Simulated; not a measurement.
The cost of calculations on BSbH4S

BSbH4S (SMILES S[BH][SbH2]) has 7 atoms, and is taken here as neutral and with spin multiplicity 1. A geometry optimisation at the PBE0-D4/def2-SVP level (78 basis functions) finished in 1.8 min, on 1 thread of an Arm Neoverse V1. Every run below took under five minutes.

Neighbour distances at the start include: B–Sb 2.21 Å, B–S 1.87 Å, Sb–H 1.77 to 1.81 Å, S–H 1.43 Å. Geometry optimisations, computed with an electronic-structure code. Settings: def2-SVP (78 functions); core potential. Hardware for each run: 1 thread of an Arm Neoverse V1.

Method   Energy (hartree)  Dipole (D)  Wall time
PBE-D4   −665.32733        1.34        63 s
PBE0-D4  −665.38225        1.40        1.8 min

No cost ratio is given, since the runs differ in settings.

The PBE0-D4 run was launched with:
    dft run input.yaml --threads 1 --pin off --max-ram 2048MiB --backend cpu --events-out ev --progress --plain --runs-dir out

Times are wall-clock times, each measured once on a host shared with other jobs, which makes it rough. The times of the program are those of a development build of December 2026. Unless noted, its times include a search for a lower state from other starts. The results hold for the settings shown, and need not be converged.
